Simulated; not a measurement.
# BSi2H4F2 at 2 levels of theory: results, times and hardware

BSi2H4F2 (SMILES F[Si+](F)[BH2-][SiH2+]) has 9 atoms, and is taken here with a charge of +1 and with spin multiplicity 3, which need not be its ground state. A run at the PBE0/def2-TZVPD level (239 basis functions) needed 65 s, on 1 thread of an AMD EPYC (Zen 3). Every run below took under five minutes.

Neighbour distances: Si–F 1.57 Å, B–Si 1.91 to 1.94 Å, Si–H 1.48 Å, B–H 1.19 to 1.26 Å. Single point, run with an electronic-structure code. Settings: def2-TZVPD (239 functions); unrestricted. PBE0 took 65 s on 1 thread of an AMD EPYC (Zen 3). Result: energy −805.22677 hartree.

Another geometry was used too. Neighbour distances: Si–F 1.58 Å, B–Si 1.93 to 1.97 Å, Si–H 1.47 Å, B–H 1.19 Å. Single point, computed with an electronic-structure code. Settings: def2-SVP (98 functions); unrestricted; no search from other starts. r²SCAN-D4 took 16 s on 1 thread of an AMD EPYC (Zen 3). Result: energy −805.03707 hartree.

The PBE0/def2-TZVPD run was launched with `dft run input.yaml --threads 1 --pin off --max-ram 2610MiB --events-out events.jsonl --progress --plain --runs-dir runs`.

Each time is the wall time of a single run on a host shared with other jobs, which makes it rough. The times of the program are those of a development build of December 2026. Unless noted, its times include a search for a lower state from other starts. Results belong to these settings; their convergence is not shown here.
